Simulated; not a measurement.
What ωB97M-V and RPA@PBE0 cost for CH4FNOSi

CH4FNOSi has 9 atoms, and is taken here with a charge of −1 and with spin multiplicity 2. A run at the RPA@PBE0/6-31G* level (82 basis functions) finished in 41 s, on 2 threads of an Arm Neoverse V1. Every run below took under five minutes.

Neighbour distances include: Si–F 1.61 Å, Si–C 1.90 Å, C–O 1.22 Å, C–N 1.35 Å. Single points, computed with an electronic-structure code. Settings: unrestricted. Each one ran with 2 threads of an Arm Neoverse V1.

Method    Basis                       Energy (hartree)  Correlation energy (hartree)  Wall time  Notes
ωB97M-V   def2-mTZVP (115 functions)  −559.82345        –                             1.7 min    also forces
RPA@PBE0  6-31G* (82 functions)       −558.78950        −1.01325                      41 s       9 frozen orbitals

No ratio is drawn from the two times, since the runs differ in settings.

The RPA@PBE0/6-31G* run was launched with:
    dft run in.yaml --threads 2 --pin off --events-out ev --progress --plain --max-ram 4352MiB

Times are wall-clock times, each measured once on a shared host, where other jobs can slow it. The times of the program are those of a development build of December 2026. Unless noted, its times include a search for a lower state from other starts. Results belong to these settings; their convergence is not shown here.
